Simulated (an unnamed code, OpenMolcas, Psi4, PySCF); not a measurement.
How long does CCSD(T) take for C2HF?

C2HF has 4 atoms, and is taken here with a charge of +1 and with spin multiplicity 2. A run at the CCSD(T)/cc-pVTZ level (104 basis functions) needed 69 s in the unnamed code, on 1 thread of an Arm Neoverse V2.

Neighbour distances: C–F 1.27 Å, C–C 1.19 Å, C–H 1.06 Å. Single points, computed with the unnamed code. Settings: unrestricted.

Method    Basis                    Energy (hartree)  Correlation energy (hartree)  Wall time  Hardware                                             Notes
BLYP      cc-pVTZ (104 functions)  −176.17963        –                             71 s       1 thread, Arm Neoverse V2
PBE       cc-pVTZ (104 functions)  −176.01031        –                             1.8 min    1 thread, Arm Neoverse V2
r²SCAN    cc-pVTZ (104 functions)  −176.11447        –                             2.1 min    1 thread, Arm Neoverse V2
HF        cc-pVTZ (104 functions)  −175.34589        –                             20 s       1 thread, Arm Neoverse V2
B3LYP     cc-pVTZ (104 functions)  −176.20187        –                             2.1 min    1 thread, Arm Neoverse V2
HSE06     cc-pVTZ (104 functions)  −176.00023        –                             2.0 min    1 thread, Arm Neoverse V2
PBE0      cc-pVTZ (104 functions)  −176.00833        –                             2.4 min    1 thread, Arm Neoverse V2
B2PLYP    cc-pVTZ (104 functions)  −176.08083        –                             4.0 min    1 thread, Arm Neoverse V2                            3 frozen orbitals
MP2       cc-pVTZ (104 functions)  −175.84047        −0.49458                      26 s       1 thread, Arm Neoverse V2                            3 frozen orbitals
RPA@PBE   cc-pVTZ (104 functions)  −176.10834        −0.80157                      3.3 min    1 thread, Arm Neoverse V2                            3 frozen orbitals
CCSD(T)   cc-pVTZ (104 functions)  −175.87818        −0.53229                      69 s       1 thread, Arm Neoverse V2                            3 frozen orbitals
CCSDT     STO-3G (16 functions)    −173.16312        −0.17528                      2.6 s      1 thread, Intel Xeon Platinum 8259CL (Cascade Lake)  3 frozen orbitals
CCSDT(Q)  STO-3G (16 functions)    −173.16389        −0.17605                      3.3 s      1 thread, Intel Xeon Platinum 8259CL (Cascade Lake)  3 frozen orbitals
CCSDTQ    STO-3G (16 functions)    −173.16373        −0.17590                      95 s       1 thread, Intel Xeon Platinum 8259CL (Cascade Lake)  3 frozen orbitals
full CI   STO-3G (16 functions)    −173.16365        –                             43 s       1 thread, Intel Xeon Platinum 8259CL (Cascade Lake)  3 frozen orbitals

No ratio to PBE/cc-pVTZ is drawn for the higher levels, because of different hardware or settings or searches for a lower state. MP2/cc-pVTZ gives 93 % of the correlation energy of CCSD(T)/cc-pVTZ.

The geometry is the same as above. Single points, computed with Psi4 1.11. Settings: cc-pVTZ (104 functions); unrestricted. Hardware for each run: 1 thread of an Intel Xeon at 2.5 GHz (Skylake/Cascade Lake).

Method  Energy (hartree)  Correlation energy (hartree)  Notes
PBE     −176.01031        –                             also forces
TPSS    −176.22589        –                             also forces
HF      −175.34589        –
B3LYP   −176.20187        –
B2PLYP  −176.08083        –                             3 frozen orbitals; density fitting for correlation
MP2     −175.84047        −0.49458                      3 frozen orbitals
MP3     −175.85147        −0.50558                      3 frozen orbitals
CCSD    −175.85748        −0.51160                      3 frozen orbitals

MP2 gives 97 % of the correlation energy of CCSD.

The geometry is the same as above. Single points, computed with PySCF 2.14.0. Settings: STO-6G (16 functions); unrestricted. Each one ran with 1 thread of an Arm Neoverse V1.

Method   Energy (hartree)  Correlation energy (hartree)  Notes
PBE      −175.28229        –
r²SCAN   −175.41234        –
B3LYP    −175.46012        –
B2PLYP   −175.24985        –                             3 frozen orbitals
MP2      −174.78934        −0.13802                      3 frozen orbitals
CISD     −174.80968        −0.15836                      3 frozen orbitals
CCSD(T)  −174.82702        −0.17570                      3 frozen orbitals
CCSDT    −174.82778        −0.17646                      3 frozen orbitals

CCSDT lies 0.76 millihartree below CCSD(T).

The geometry is the same as above. Single points, run with OpenMolcas 26.06. Settings: cc-pVTZ (104 functions); unrestricted. Hardware for each run: 1 thread of an Arm Neoverse V1.

Method  Energy (hartree)
PBE     −176.01031
TPSS    −176.22589
HF      −175.34589
PBE0    −176.00833

The CCSD(T)/cc-pVTZ run was launched with:
    dft run job.yaml --threads 1 --pin off --max-ram 3480MiB --events-out events.jsonl --progress --plain --runs-dir runs

Times are wall-clock times, each measured once on a shared host, where other jobs can slow it. The unnamed code was a development build of December 2026, and later builds may differ in speed. Unless noted, its times include a search for a lower state from other starts. Results belong to these settings; their convergence is not shown here.
